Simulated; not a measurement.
CH5BrSi2 at 4 levels of theory: results, times and hardware

CH5BrSi2 (SMILES Br[SiH]1C[SiH2]1) has 9 atoms, and is taken here as neutral and with spin multiplicity 1. A run at the CCSD(T)/def2-SVP level (107 basis functions) finished in 32 s, on 2 threads of an AMD EPYC (Zen 3). Every run below took under a minute.

Neighbour distances include: Si–Br 2.24 Å, Si–Si 2.26 Å, Si–C 1.90 to 1.93 Å, Si–H 1.48 to 1.49 Å. Single points, run with an electronic-structure code. Each one ran with 2 threads of an AMD EPYC (Zen 3).

Method   Basis                       Energy (hartree)  Correlation energy (hartree)  HOMO–LUMO gap (eV)  Dipole (D)  Wall time  Notes
PBE0     def2-TZVPD (225 functions)  −3193.70628       –                             5.80                1.61        34 s       also forces
MP2      def2-TZVPP (233 functions)  −3191.78552       −0.68600                      –                   –           27 s       20 frozen orbitals
CCSD(T)  def2-SVP (107 functions)    −3191.15712       −0.62434                      –                   –           32 s       20 frozen orbitals

No ratio to PBE0/def2-TZVPD is drawn for MP2/def2-TZVPP or CCSD(T)/def2-SVP, since the runs differ in settings.

Another geometry was used too. Neighbour distances include: Si–Br 2.25 Å, Si–Si 2.29 Å, Si–C 1.92 to 1.93 Å, Si–H 1.46 Å. Single point, computed with an electronic-structure code. Settings: def2-SVP (107 functions); no search from other starts. r²SCAN-D4 took 7.9 s on 2 threads of an AMD EPYC (Zen 3). Result: energy −3193.64880 hartree.

The CCSD(T)/def2-SVP run was launched with:
    dft run input.yaml --threads 2 --pin off --max-ram 4350MiB --events-out events.jsonl --progress --plain --runs-dir runs

Times are wall-clock times, each measured once on a host shared with other jobs, which makes it rough. The program was a development build of December 2026, and later builds may differ in speed. Unless noted, its times include a search for a lower state from other starts. The results hold for the settings shown, and need not be converged.
